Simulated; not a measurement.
# PbSe2: results and run times by method

PbSe2 has 3 atoms, and is taken here with a charge of −1 and with spin multiplicity 4, which need not be its ground state. A run at the CCSD(T)/def2-SVPD level (114 basis functions) took 30 s, on 4 threads of an Arm Neoverse V2, building on an earlier run. Every run below took under five minutes.

Neighbour distances: Pb–Se 2.72 Å. Single points, run with an electronic-structure code. Settings: unrestricted; no search from other starts; core potential; started from an earlier run. Each one ran with 4 threads of an Arm Neoverse V2.

| Method | Basis | Energy (hartree) | Correlation energy (hartree) | Wall time | Notes |
| --- | --- | --- | --- | --- | --- |
| PBE-D4 | def2-TZVPD (170 functions) | −4995.38017 | – | 16 s |  |
| revPBE-D4 | def2-TZVPD (170 functions) | −4995.75321 | – | 16 s |  |
| r²SCAN-D4 | def2-TZVPD (170 functions) | −4996.13219 | – | 23 s |  |
| PBE0-D4 | def2-TZVPD (170 functions) | −4995.49612 | – | 12 s |  |
| ωB97M-V | def2-TZVPD (170 functions) | −4995.71678 | – | 64 s |  |
| ωB97X-V | def2-TZVPD (170 functions) | −4995.57486 | – | 47 s |  |
| PBE-QIDH | def2-TZVPD (170 functions) | −4994.62725 | – | 17 s | 22 frozen orbitals |
| MP2 | def2-TZVPD (170 functions) | −4992.50150 | −0.87579 | 15 s | 22 frozen orbitals |
| RPA@PBE | def2-TZVPD (170 functions) | −4992.81252 | −1.28416 | 16 s | 22 frozen orbitals |
| CCSD(T) | def2-SVPD (114 functions) | −4991.58834 | −0.55855 | 30 s | 22 frozen orbitals |

No ratio to PBE-D4/def2-TZVPD is drawn for the higher levels, because of different settings or a start from an earlier run. The highest filled level lies above zero in at least one run, where the extra charge is then held only by the finite basis.

The CCSD(T)/def2-SVPD run was launched with `dft run in.yaml --threads 4 --pin off --events-out ev --progress --plain --max-ram 3916MiB`.

Each time is the wall time of a single run on a host shared with other jobs, which makes it rough. The program was a development build of December 2026, and later builds may differ in speed. The results hold for the settings shown, and need not be converged.
